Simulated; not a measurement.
# What HF and r²SCAN cost for InSiNH5

InSiNH5 has 8 atoms, and is taken here as neutral and with spin multiplicity 2. A run at the r²SCAN-D4/def2-SVP level (83 basis functions) needed 3.3 s, on 2 threads of an Intel Xeon at 2.7 GHz.

Neighbour distances: In–N 2.15 Å, Si–N 1.71 Å, Si–H 1.48 to 1.50 Å, N–H 1.01 Å. No bond of normal length joins InSiNH3, H and H, which come within 0.81 Å. Single points, computed with an electronic-structure code. Settings: unrestricted. Each one ran with 2 threads of an Intel Xeon at 2.7 GHz.

| Method | Basis | Energy (hartree) | Wall time | Notes |
| --- | --- | --- | --- | --- |
| r²SCAN-D4 | def2-SVP (83 functions) | −537.21331 | 3.3 s | no search from other starts; core potential |
| HF | STO-3G (46 functions) | −6025.00435 | 2.2 s |  |

No cost ratio is given, since the runs differ in settings.

The r²SCAN-D4/def2-SVP run was launched with `dft run input.yaml --threads 2 --pin off --max-ram 4350MiB --events-out events.jsonl --progress --plain --runs-dir runs`.

Each time is the wall time of a single run on a shared host, where other jobs can slow it. The times of the program are those of a development build of December 2026. Unless noted, its times include a search for a lower state from other starts. Results belong to these settings; their convergence is not shown here.
